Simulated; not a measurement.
# Timings for Ga31GeP32: PBEsol and HSE06

The system is a supercell of composition Ga31GeP32. A run at the HSE06 level (64 atoms, 1×1×1 shifted k mesh) took 67 s, on one NVIDIA GB300 GPU and 8 threads of an Arm Neoverse V2. Every run below took under five minutes.

Cell: 64 atoms, edges of 10.877 Å, angles of 90°, 20.11 Å³ per atom. Single point with forces, populations and analysis of states, computed with an electronic-structure code. Settings: plane waves to 420 eV with PAW; a 1×1×1 shifted k mesh; spin-polarised; symmetry off. HSE06 took 67 s on one NVIDIA GB300 GPU and 8 threads of an Arm Neoverse V2. Result: largest force 0.100 eV/Å.

At one k point in this cell, the results of HSE06 may be off.

Starting cell: 64 atoms, edges of 10.877 Å, angles of 90°, 20.11 Å³ per atom. Its atoms' positions may differ from those above. Relaxation of the atoms, run with an electronic-structure code. Further output: populations. Settings: plane waves to 420 eV with PAW; a 1×1×1 shifted k mesh; spin-polarised; symmetry off. PBEsol took 10 s on one NVIDIA GB300 GPU and 8 threads of an Arm Neoverse V2. Result: gap 0.16 eV, net moment 1.00 μB.

The HSE06 run was launched with `dft run in.yaml --threads 8 --pin off --max-ram 118750MiB --runs-dir r --events-out ev --progress --plain --backend cuda --devices 0,`.

Each time is the wall time of a single run on a shared host, where other jobs can slow it. Other jobs may have used the GPU too. The program was a development build of December 2026, and later builds may differ in speed. With spin, its times can include a search for a lower state. Gaps lie between the cell's highest filled and lowest empty level on the k mesh. The results hold for the settings shown, and need not be converged.
